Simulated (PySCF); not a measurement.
# Timings for C5H11NP2: KT2 and PBE0

C5H11NP2 (SMILES CP(CP)CCC#N) has 19 atoms, and is taken here as neutral and with spin multiplicity 1. An NMR calculation at the PBE0/pcSseg-1 level (205 basis functions) needed 38 s in PySCF, on 1 thread of an Arm Neoverse V2. Every run below took under a minute.

Neighbour distances include: C–P 1.85 to 1.87 Å, C–N 1.16 Å, C–C 1.46 to 1.53 Å, P–H 1.43 Å. NMR calculations, run with PySCF 2.14.0 (with in-house routines). Settings: pcSseg-1 (205 functions); density fitting. Each run used 1 thread of an Arm Neoverse V2.

| Method | Mean C shielding (ppm) | Mean H shielding (ppm) | HOMO–LUMO gap (eV) | Wall time | Notes |
| --- | --- | --- | --- | --- | --- |
| KT2 | 143.1 | 29.35 | 5.18 | 48 s |  |
| PBE0 | 142.8 | 29.32 | 7.23 | 38 s | continuum solvent, dichloromethane |

No ratio is drawn from the two times, since the runs differ in settings.

Times are wall-clock times, each measured once on a shared host, where other jobs can slow it. Results belong to these settings; their convergence is not shown here.
